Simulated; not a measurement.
# How long does CCSD(T) take for CAgO2?

CAgO2 (SMILES O=C=O.[Ag+]) has 4 atoms, and is taken here with a charge of +1 and with spin multiplicity 1. A run at the CCSD(T)/def2-TZVPPD level (173 basis functions) took 7.0 s, on 4 threads of an AMD EPYC 9R45 (Zen 5).

Neighbour distances: C–O 1.14 to 1.17 Å. No bond of normal length joins Ag and CO2, which come within 2.86 Å. Single points, run with an electronic-structure code. Settings: def2-TZVPPD (173 functions); core potential. Each one ran with 4 threads of an AMD EPYC 9R45 (Zen 5).
- PBE-D4: 0.50 s; energy −335.18754 hartree
- r²SCAN-D4: 0.85 s; energy −335.32525 hartree
- B3LYP-D4: 0.65 s; energy −335.42760 hartree
- PBE0-D4: 0.60 s; energy −335.16929 hartree, HOMO–LUMO gap 5.33 eV
- ωB97M-V: 1.6 s; energy −335.27137 hartree
- CCSD(T) (3 frozen orbitals): 7.0 s; energy −334.84158 hartree, correlation energy −1.22622 hartree

At the same numerical settings on the same kind of machine, CCSD(T) took about 4.2 times as long as ωB97M-V.

The CCSD(T) run was launched with `dft run in.yaml --threads 4 --pin off --events-out ev --progress --plain --max-ram 9574MiB`.

Each time is the wall time of a single run on a host shared with other jobs, which makes it rough. The program was a development build of December 2026, and later builds may differ in speed. Unless noted, its times include a search for a lower state from other starts. The results hold for the settings shown, and need not be converged.
